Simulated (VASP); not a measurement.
# WAu (F-43m) in VASP: a series of runs

The runs below take WAu through elastic constants, with LDA, PBE.

All numbers are computed with VASP 6.6.1; they aren't measurements. Logs are shortened: lines on timing, memory, paths and dates and some standing lists are left out, and cuts for length are marked.

## (1) The cell of the first run

Symmetry: F-43m, No. 216, cubic system. Conventional cell: a = 5.496 Å, b = 5.496 Å, c = 5.496 Å, α = 90.00°, β = 90.00°, γ = 90.00°. Within 3.1 Å of W (site symmetry -43m) lie 4 Au at 2.38 Å. Au (site symmetry -43m) has 4 W at 2.38 Å within 3.1 Å.

## (2) Elastic constants, LDA

INCAR reads:

```
PREC = Accurate
ENCUT = 500
EDIFF = 1E-8
ISMEAR = -1
SIGMA = 0.05
LREAL = False
LASPH = True
NELM = 120
ALGO = Normal
ISIF = 3
LWAVE = False
LCHARG = False
IBRION = 6
NFREE = 2
POTIM = 0.015
NSW = 1
GGA_COMPAT = False
```

KPOINTS reads:

```
Automatic mesh
0
Gamma
  6 6 6
```

POSCAR reads:

```
WAu
1.0
    0.0000000000      2.7479792600      2.7479792600
    2.7479792600      0.0000000000      2.7479792600
    2.7479792600      2.7479792600      0.0000000000
W Au
1 1
Direct
    0.0000000000      0.0000000000      0.0000000000
    0.7500000000      0.7500000000      0.7500000000
```

Potentials or basis: VASP PAW LDA potentials, release 64 (W_sv, Au).

The run is started by

```bash
> cat potpaw_LDA.64/W_sv/POTCAR potpaw_LDA.64/Au/POTCAR > POTCAR
> mpirun -np 1 vasp_std > vasp.out
```

OUTCAR:

```text
PREC = Accurate
   ENCUT = 500
   EDIFF = 1E-8
   ISMEAR = -1
   LREAL = False
   LASPH = True
   NELM = 120
   ISIF = 3
   IBRION = 6
   NFREE = 2
   POTIM = 0.015
   NSW = 1

 ion  position               nearest neighbor table
   1  0.000  0.000  0.000-   2 2.38   2 2.38   2 2.38   2 2.38
   2  0.750  0.750  0.750-   1 2.38   1 2.38   1 2.38   1 2.38

  LATTYP: Found a face centered cubic cell.
 ALAT       =     5.4959585200

  Lattice vectors:

 A1 = (   0.0000000000,   2.7479792600,   2.7479792600)
 A2 = (   2.7479792600,   0.0000000000,   2.7479792600)
 A3 = (   2.7479792600,   2.7479792600,   0.0000000000)

Analysis of symmetry for initial positions (statically):
=====================================================================
 Subroutine PRICEL returns:
 Original cell was already a primitive cell.

 Routine SETGRP: Setting up the symmetry group for a
 face centered cubic supercell.

 Subroutine GETGRP returns: Found 24 space group operations
 (whereof 24 operations were pure point group operations)
 out of a pool of 48 trial point group operations.

The static configuration has the point symmetry T_d .

Analysis of symmetry for dynamics (positions and initial velocities):
=====================================================================
 Subroutine PRICEL returns:
 Original cell was already a primitive cell.

 Routine SETGRP: Setting up the symmetry group for a
 face centered cubic supercell.

 Subroutine GETGRP returns: Found 24 space group operations
 (whereof 24 operations were pure point group operations)
 out of a pool of 48 trial point group operations.

The dynamic configuration has the point symmetry T_d .

 Subroutine INISYM returns: Found 24 space group operations
 (whereof 24 operations are pure point group operations),
 and found     1 'primitive' translations

----------------------------------------------------------------------------------------

                                     Primitive cell

  volume of cell :      41.5021

  direct lattice vectors                    reciprocal lattice vectors
     0.000000000  2.747979260  2.747979260    -0.181951883  0.181951883  0.181951883
     2.747979260  0.000000000  2.747979260     0.181951883 -0.181951883  0.181951883
     2.747979260  2.747979260  0.000000000     0.181951883  0.181951883 -0.181951883

  length of vectors
     3.886229539  3.886229539  3.886229539     0.315149905  0.315149905  0.315149905

  position of ions in fractional coordinates (direct lattice)
     0.000000000  0.000000000  0.000000000
     0.750000000  0.750000000  0.750000000

  ion indices of the primitive-cell ions
   primitive index   ion index
                 1           1
                 2           2

----------------------------------------------------------------------------------------

 KPOINTS: Automatic mesh

Automatic generation of k-mesh.
 Grid dimensions read from file:
 generate k-points for:    6    6    6

 Generating k-lattice:

  Cartesian coordinates                     Fractional coordinates (reciprocal lattice)
    -0.030325314  0.030325314  0.030325314     0.166666667  0.000000000  0.000000000
     0.030325314 -0.030325314  0.030325314     0.000000000  0.166666667  0.000000000
     0.030325314  0.030325314 -0.030325314     0.000000000  0.000000000  0.166666667

  Length of vectors
     0.052524984  0.052524984  0.052524984

  Shift w.r.t. Gamma in fractional coordinates (k-lattice)
     0.000000000  0.000000000  0.000000000

 Subroutine IBZKPT returns following result:
 ===========================================

 Found     16 irreducible k-points:

 Following reciprocal coordinates:
            Coordinates               Weight
  0.000000  0.000000  0.000000      1.000000
[... 38 lines left out ...]
   NFREE  =      2    steps in history (QN), initial steepest desc. (CG)
   ISIF   =      3    stress and relaxation
   ISYM   =      2    0-nonsym 1-usesym 2-fastsym
   POTIM  = 0.0150    time-step for ionic-motion
   TEBEG  =    0.0;   TEEND  =   0.0 temperature during run
   PSTRESS=    0.0 pullay stress
   NELECT =      25.0000    total number of electrons
   NUPDOWN=      -1.0000    fix difference up-down
   EMIN   =  10.00;   EMAX   =-10.00  energy-range for DOS
   EFERMI =   0.00;   METHOD = LEGACY
   ISMEAR =    -1;   SIGMA  =   0.05  broadening in eV -4-tet -1-fermi 0-gaus
   EFERMI_NEDOS =   21; number of points for ismear=-14 and -15
   IALGO  =     38    algorithm
   IMIX   =      4    mixing-type and parameters
     AMIX     =   0.40;   BMIX     =  1.00
     AMIX_MAG =   1.60;   BMIX_MAG =  1.00
  volume/ion in A,a.u.               =      20.75       140.04
  Fermi-wavevector in a.u.,A,eV,Ry     =   1.382605  2.612744 26.008842  1.911596
  Thomas-Fermi vector in A             =   2.507280
   LORBIT       =      0    0 simple, 1 ext, 2 COOP (PROOUT), +10 PAW based schemes
   GGA     = CA    functional components
   LHFCALC =     F    Hartree Fock is set to
   AEXX    =    0.0000 exact exchange contribution
   IVDW    =     0    specifies the selected vdW correction
   LEPSILON=     F    determine dielectric tensor
   LRPA    =     F    only Hartree local field effects (RPA)
 finite differences with symmetry
 non-spin polarized calculation
  energy-cutoff  :      500.00
  volume of cell :       41.50
 maximum number of plane-waves:      1067
   NGX = 15   NGY = 15   NGZ = 15

--------------------------------------- Ionic step        1  -------------------------------------------

 number of electron      24.9999999 magnetization

 Free energy of the ion-electron system (eV)
  ---------------------------------------------------
  ext. energy  EPLUGINS =         0.00000000
  ---------------------------------------------------
  free energy    TOTEN  =       -14.16140409 eV

  energy without entropy =      -14.14488770  energy(sigma->0) =      -14.15314589

------------------------ aborting loop because EDIFF is reached ----------------------------------------

  FORCE on cell =-STRESS in cart. coord.  units (eV):
  Direction    XX          YY          ZZ          XY          YZ          ZX
  --------------------------------------------------------------------------------------
  -------------------------------------------------------------------------------------
  Total        6.1380163      6.1380163      6.1380163      0.0000000     -0.0000000      0.0000000
  in kB      236.9563079    236.9563079    236.9563079      0.0000000     -0.0000000      0.0000000
  external PRESSURE =     236.9563079 kB  Pullay stress =       0.0000000 kB
[... 89 lines left out ...]
  FREE ENERGIE OF THE ION-ELECTRON SYSTEM (eV)
  ---------------------------------------------------
  free  energy   TOTEN  =       -14.0625873046 eV

  energy  without entropy=      -14.0462776468  energy(sigma->0) =      -14.05443248

[... ionic steps 4 to 14 ...]

--------------------------------------- Ionic step       15  -------------------------------------------

 number of electron      25.0000000 magnetization

------------------------ aborting loop because EDIFF is reached ----------------------------------------
[... 67 lines left out ...]
--------------------------------------- Ionic step       17  -------------------------------------------

 number of electron      24.9999999 magnetization

 Free energy of the ion-electron system (eV)
  ---------------------------------------------------
  ext. energy  EPLUGINS =         0.00000000
  ---------------------------------------------------
  free energy    TOTEN  =       -14.15897259 eV

  energy without entropy =      -14.14245594  energy(sigma->0) =      -14.15071426

 E-fermi :   7.4466     XC(G=0): -11.7810

 val. band max:        7.2440836034   @ k =   0.1667  -0.1667  -0.1667
 cond. band min:       7.4540043109   @ k =   0.1667   0.3333  -0.1667
 fundamental gap:      0.2099207074
 Fermi energy:         7.4465547047

 k-point     1 :       0.0000    0.0000    0.0000
  band No.  band energies     occupation
      1     -66.2152      2.00000
      2     -30.7718      2.00000
      3     -30.7648      2.00000
      4     -30.7585      2.00000
      5      -1.0710      2.00000
      6       0.7448      2.00000
[... 433 lines left out ...]
      3     -30.7673      2.00000
      4     -30.7537      2.00000
      5       0.2902      2.00000
      6       0.5379      2.00000
[... 8 lines left out ...]
     15       9.4401      0.00000
     16      10.1559      0.00000

 [... further k-points ...]

------------------------ aborting loop because EDIFF is reached ----------------------------------------

  FORCE on cell =-STRESS in cart. coord.  units (eV):
  Direction    XX          YY          ZZ          XY          YZ          ZX
  --------------------------------------------------------------------------------------
  -------------------------------------------------------------------------------------
  Total        6.1386844      6.1469597      6.1469597      0.0000000     -0.4464416      0.0000000
  in kB      236.9821002    237.3015628    237.3015628      0.0000000    -17.2347443      0.0000000
  external PRESSURE =     237.1950752 kB  Pullay stress =       0.0000000 kB
[... 17 lines left out ...]
  FREE ENERGIE OF THE ION-ELECTRON SYSTEM (eV)
  ---------------------------------------------------
  free  energy   TOTEN  =       -14.1589725853 eV

  energy  without entropy=      -14.1424559438  energy(sigma->0) =      -14.15071426

 INTERNAL STRAIN TENSORS FROM STRAINED CELLS
 ============================================

 INTERNAL STRAIN TENSOR FOR ION    1 for displacements in x,y,z  (eV/Angst):
          X           Y           Z          XY          YZ          ZX
  --------------------------------------------------------------------------------
  x    -0.00000     0.00000     0.00000    -0.00000   -29.77553     0.00000
  y     0.00000     0.00000     0.00000    -0.00000     0.00000   -29.77419
  z     0.00000     0.00000    -0.00000   -29.77651     0.00000    -0.00000

 INTERNAL STRAIN TENSORS FROM DISPLACED ATOMS
 ============================================

 INTERNAL STRAIN TENSOR FOR ION    1 for displacements in x,y,z  (eV/Angst):
          X           Y           Z          XY          YZ          ZX
  --------------------------------------------------------------------------------
  x     0.00000     0.00000     0.00000     0.00000   -29.75922     0.00000
  y     0.00000    -0.00000     0.00000     0.00000     0.00000   -29.75922
  z     0.00000     0.00000     0.00000   -29.75922     0.00000     0.00000

 INTERNAL STRAIN TENSOR FOR ION    2 for displacements in x,y,z  (eV/Angst):
          X           Y           Z          XY          YZ          ZX
  --------------------------------------------------------------------------------
  x     0.00000     0.00000     0.00000     0.00000    29.75760     0.00000
  y    -0.00000     0.00000    -0.00000     0.00000     0.00000    29.75760
  z     0.00000     0.00000     0.00000    29.75760     0.00000     0.00000

 Eigenvectors and eigenvalues of the dynamical matrix
 ----------------------------------------------------

   1 f  =    7.452794 THz    46.827289 2PiTHz  248.598464 cm-1    30.822267 meV
             X         Y         Z           dx          dy          dz
      0.000000  0.000000  0.000000     0.000000    0.719107    0.000000
      4.121969  4.121969  4.121969     0.000000   -0.694899    0.000000
[... 21 lines left out ...]
   6 f/i=    0.000791 THz     0.004972 2PiTHz    0.026398 cm-1     0.003273 meV
             X         Y         Z           dx          dy          dz
      0.000000  0.000000  0.000000     0.000000    0.000000   -0.694899
      4.121969  4.121969  4.121969     0.000000    0.000000   -0.719107

--------------------------------------------------------------------------------------------------------

 ELASTIC MODULI CONTR FROM IONIC RELAXATION (kBar)
 Direction    XX          YY          ZZ          XY          YZ          ZX
 --------------------------------------------------------------------------------
 XX          -0.0000     -0.0000     -0.0000      0.0000      0.0000      0.0000
 YY          -0.0000     -0.0000     -0.0000      0.0000      0.0000     -0.0000
 ZZ          -0.0000     -0.0000     -0.0000      0.0000      0.0000      0.0000
 XY           0.0000      0.0000      0.0000  -1581.9034      0.0000     -0.0000
 YZ           0.0000      0.0000      0.0000      0.0000  -1581.9034      0.0000
 ZX           0.0000     -0.0000      0.0000     -0.0000      0.0000  -1581.9034
 --------------------------------------------------------------------------------

 TOTAL ELASTIC MODULI (kBar)
 Direction    XX          YY          ZZ          XY          YZ          ZX
 --------------------------------------------------------------------------------
 XX        2054.5508   2476.8887   2476.8887      0.0000      0.0000      0.0000
 YY        2476.8887   2054.5508   2476.8887     -0.0000      0.0000     -0.0000
 ZZ        2476.8887   2476.8887   2054.5508     -0.0000      0.0000      0.0000
 XY           0.0000     -0.0000     -0.0000     39.4297      0.0000     -0.0000
 YZ           0.0000      0.0000      0.0000      0.0000     39.4297      0.0000
 ZX           0.0000     -0.0000      0.0000     -0.0000      0.0000     39.4297
 --------------------------------------------------------------------------------
```

Run time: 4.8 min. Hardware: 1 thread of Intel Xeon (Emerald Rapids), shared host; peak memory 0.21 GiB.

Results:

```yaml
Elastic_constants_C11_C12_C44: 229, 271, 4 GPa
Voigt_bulk_modulus: 257 GPa
Highest_phonon_frequency_at_Γ: 249 cm⁻¹
```

Phonon frequencies in cm⁻¹ (negative: imaginary):
| q point | frequencies |
| --- | --- |
| (0.000, 0.000, 0.000) | 0 0 0 249 249 249 |

Elastic tensor in Voigt notation (GPa, in the Cartesian axes of the cell as first typed):
```
229 271 271   0   0   0
271 229 271   0   0   0
271 271 229   0   0   0
  0   0   0   4   0   0
  0   0   0   0   4   0
  0   0   0   0   0   4
```

Clamped-ion elastic tensor (GPa):
```
229 271 271   0   0   0
271 229 271   0   0   0
271 271 229   0   0   0
  0   0   0 162   0   0
  0   0   0   0 162   0
  0   0   0   0   0 162
```

On the elastic constants: the cell is under a pressure of 23.7 GPa, the mean of the first three numbers on OUTCAR's first "in kB" line. With IBRION = 6, VASP's tables follow a convention in which the nine constants of the upper-left block (C11, C12, …, C33) lack the cell's pressure, while stability, moduli and sound speeds follow from the slopes of stress against strain, which include it. So 23.7 GPa was added to those nine, and the others, such as C44, are unchanged. That makes C11 229 GPa in place of 205, and the Voigt bulk modulus 257 GPa in place of 234. The table in the OUTCAR excerpt is as VASP printed it.

Caveat: the cell is under stress, which shifts elastic constants; the elastic tensor has a negative eigenvalue, so either the cell is unstable as it stands or the mesh is too thin; spin-orbit coupling is left out, which moves the levels of the heavy elements.

[end of part 1 of 2]
